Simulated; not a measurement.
# C3H3GaMg at 3 levels of theory: results, times and hardware

C3H3GaMg has 8 atoms, and is taken here as neutral and with spin multiplicity 1. A run at the CCSD(T)/def2-SVP level (107 basis functions) took 15 s, on 2 threads of an Arm Neoverse V1. Every run below took under a minute.

Neighbour distances include: Ga–C 2.28 to 2.47 Å, Mg–C 2.03 Å, C–C 1.28 to 1.39 Å, Mg–H 1.69 Å. Single points, run with an electronic-structure code. Each one ran with 2 threads of an Arm Neoverse V1.

| Method | Basis | Energy (hartree) | Correlation energy (hartree) | HOMO–LUMO gap (eV) | Dipole (D) | Wall time | Notes |
| --- | --- | --- | --- | --- | --- | --- | --- |
| PBE0 | def2-TZVPD (227 functions) | −2240.52281 | – | 4.78 | 0.24 | 11 s | also forces |
| MP2 | def2-TZVPP (215 functions) | −2239.06187 | −0.88611 | – | – | 6.3 s | 13 frozen orbitals |
| CCSD(T) | def2-SVP (107 functions) | −2238.40298 | −0.67876 | – | – | 15 s | 13 frozen orbitals |

No ratio to PBE0/def2-TZVPD is drawn for MP2/def2-TZVPP or CCSD(T)/def2-SVP, since the runs differ in settings.

The CCSD(T)/def2-SVP run was launched with `dft run input.yaml --threads 2 --pin off --max-ram 4350MiB --events-out events.jsonl --progress --plain --runs-dir runs`.

Each time is the wall time of a single run on a host shared with other jobs, which makes it rough. The times of the program are those of a development build of December 2026. Unless noted, its times include a search for a lower state from other starts. The results hold for the settings shown, and need not be converged.
